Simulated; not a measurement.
# The cost of calculations on C3HS

C3HS (SMILES [C-]#CC=S) has 5 atoms, and is taken here with a charge of −1 and with spin multiplicity 1. A run at the CCSD(T)/def2-SVPD level (95 basis functions) needed 19 s, on 1 thread of an Intel Xeon at 2.5 GHz (Skylake/Cascade Lake). Every run below took under a minute.

Neighbour distances: C–S 1.68 Å, C–C 1.26 to 1.38 Å, C–H 1.10 Å. Single points, computed with an electronic-structure code. Each one ran with 1 thread of an Intel Xeon at 2.5 GHz (Skylake/Cascade Lake).
- PBE0 (def2-TZVPD, 166 functions; also forces): 12 s; energy −512.80726 hartree, HOMO–LUMO gap 3.99 eV
- MP2 (def2-TZVPPD, 179 functions; 8 frozen orbitals): 15 s; energy −512.30314 hartree, correlation energy −0.62727 hartree
- CCSD(T) (def2-SVPD, 95 functions; 8 frozen orbitals): 19 s; energy −512.00071 hartree, correlation energy −0.58432 hartree

No ratio to PBE0/def2-TZVPD is drawn for MP2/def2-TZVPPD or CCSD(T)/def2-SVPD, since the runs differ in settings.

Another geometry was used too. Neighbour distances: C–S 1.68 Å, C–C 1.25 to 1.36 Å, C–H 1.10 Å. Single point, computed with an electronic-structure code. Settings: def2-SVPD (95 functions); no search from other starts. r²SCAN-D4 took 5.8 s on 1 thread of an Intel Xeon at 2.5 GHz (Skylake/Cascade Lake). Result: energy −512.73993 hartree.

A busy host probably lengthened the run of r²SCAN-D4.

The CCSD(T)/def2-SVPD run was launched with `dft run input.yaml --threads 1 --pin off --max-ram 2610MiB --events-out events.jsonl --progress --plain --runs-dir runs`.

Each time is the wall time of a single run on a host shared with other jobs, which makes it rough. The program was a development build of December 2026, and later builds may differ in speed. Unless noted, its times include a search for a lower state from other starts. Results belong to these settings; their convergence is not shown here.
